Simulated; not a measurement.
# What PBE and PBE0 cost for C5H13NiP

C5H13NiP has 20 atoms, and is taken here with a charge of +1 and with spin multiplicity 2. A run at the PBE0-D4/def2-TZVP level (315 basis functions) finished in 1.9 min, on 4 threads of an Arm Neoverse N1.

Neighbour distances include: Ni–P 2.14 Å, Ni–C 1.93 to 2.04 Å, C–C 1.41 to 1.50 Å, P–H 1.42 Å. Single points, run with an electronic-structure code. Settings: def2-TZVP (315 functions); unrestricted; no search from other starts. Each run used 4 threads of an Arm Neoverse N1.
- PBE-D4 (started from an earlier run): 21 s; energy −2047.21393 hartree
- r²SCAN-D4 (started from an earlier run): 1.7 min; energy −2047.71480 hartree
- PBE0-D4: 1.9 min; energy −2047.24969 hartree

No ratio to PBE-D4 is drawn for r²SCAN-D4 or PBE0-D4, because of different settings or a start from an earlier run.

The PBE0-D4 run was launched with `dft run in.yaml --threads 4 --pin off --events-out ev --progress --plain --max-ram 8704MiB`.

Times are wall-clock times, each measured once on a host shared with other jobs, which makes it rough. The program was a development build of December 2026, and later builds may differ in speed. The results hold for the settings shown, and need not be converged.
